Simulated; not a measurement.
# What r²SCAN and CCSD(T) cost for C5H7BBrN

C5H7BBrN (SMILES C=C(CC#N)B(C)Br) has 15 atoms, and is taken here as neutral and with spin multiplicity 1. A run at the CCSD(T)/def2-SVP level (165 basis functions) finished in 73 s, on 4 threads of an Arm Neoverse V1. Every run below took under five minutes.

Neighbour distances include: B–Br 1.95 Å, C–N 1.16 Å, C–C 1.35 to 1.53 Å, B–C 1.57 Å. Single points, run with an electronic-structure code. Hardware for each run: 4 threads of an Arm Neoverse V1.
- MP2 (def2-TZVPP, 363 functions; 16 frozen orbitals): 16 s; energy −2846.46036 hartree, correlation energy −1.37047 hartree
- CCSD(T) (def2-SVP, 165 functions; 16 frozen orbitals): 73 s; energy −2845.70439 hartree, correlation energy −1.23121 hartree

No cost ratio is given, since the runs differ in settings.

Another geometry was used too. Neighbour distances include: B–Br 1.89 Å, C–N 1.14 Å, C–C 1.33 to 1.52 Å, B–C 1.56 to 1.57 Å. Single point, run with an electronic-structure code. Settings: def2-SVP (165 functions); no search from other starts. r²SCAN-D4 took 2.5 s on 4 threads of an Arm Neoverse V1. Result: energy −2847.82323 hartree.

The CCSD(T)/def2-SVP run was launched with `dft run input.yaml --threads 4 --pin off --max-ram 7830MiB --events-out events.jsonl --progress --plain --runs-dir runs`.

Each time is the wall time of a single run on a host shared with other jobs, which makes it rough. The program was a development build of December 2026, and later builds may differ in speed. Unless noted, its times include a search for a lower state from other starts. Results belong to these settings; their convergence is not shown here.
